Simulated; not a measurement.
BaMn2Bi2: results and run times by method

The system is a crystal of composition BaMn2Bi2. A run at the r²SCAN+SOC level (5 atoms, 6×6×6 k mesh) finished in 10 min, on 2 threads of an Intel Xeon Platinum 8175M (Skylake).

Cell: 5 atoms, space group I4/mmm, edges of 7.941 Å, angles of 147.1°, 147.1° and 47.2°, 29.38 Å³ per atom. Single points with forces and stress, run with an electronic-structure code.

Method      Basis                           k mesh  Gap (eV)  Pressure (GPa)  Largest force (eV/Å)  Wall time  Hardware                                        Notes
PBE         PAW, 420 eV                     8×8×8   0.18      −0.2            0.029                 68 s       2 threads, Arm Neoverse V2                      spin-polarised
PBEsol      PAW, 420 eV                     8×8×8   0.15      −2.8            0.212                 60 s       2 threads, Arm Neoverse V2                      spin-polarised
r²SCAN+SOC  fully relativistic PAW, 500 eV  6×6×6   none      1.9             0.494                 10 min     2 threads, Intel Xeon Platinum 8175M (Skylake)  noncollinear spin; also bands on a path, fields on a grid and band characters

No ratio to PBE is drawn for r²SCAN+SOC, since the runs differ in hardware and settings.

Starting cell: 5 atoms, space group I4/mmm, edges of 7.951 Å, angles of 146.4°, 146.4° and 48.2°, 30.59 Å³ per atom. Relaxation of cell and atoms, computed with an electronic-structure code. Further output: populations. Settings: plane waves to 500 eV with PAW; a 12×12×12 k mesh; spin-polarised; started from an earlier run. r²SCAN took 12 min on 4 threads of an Arm Neoverse V1. Result: relaxed volume 29.99 Å³/atom, gap 0.50 eV.

The r²SCAN+SOC run was launched with:
    dft run input.yaml --threads 2 --pin off --max-ram 5632MiB --backend cpu --events-out ev --progress --plain --runs-dir out

Each time is the wall time of a single run on a host shared with other jobs, which makes it rough. The times of the program are those of a development build of December 2026. With spin, its times can include a search for a lower state. Gaps are read on the k mesh, which can miss the band edges. Some runs may not have reached the lowest state. Results belong to these settings; their convergence is not shown here.
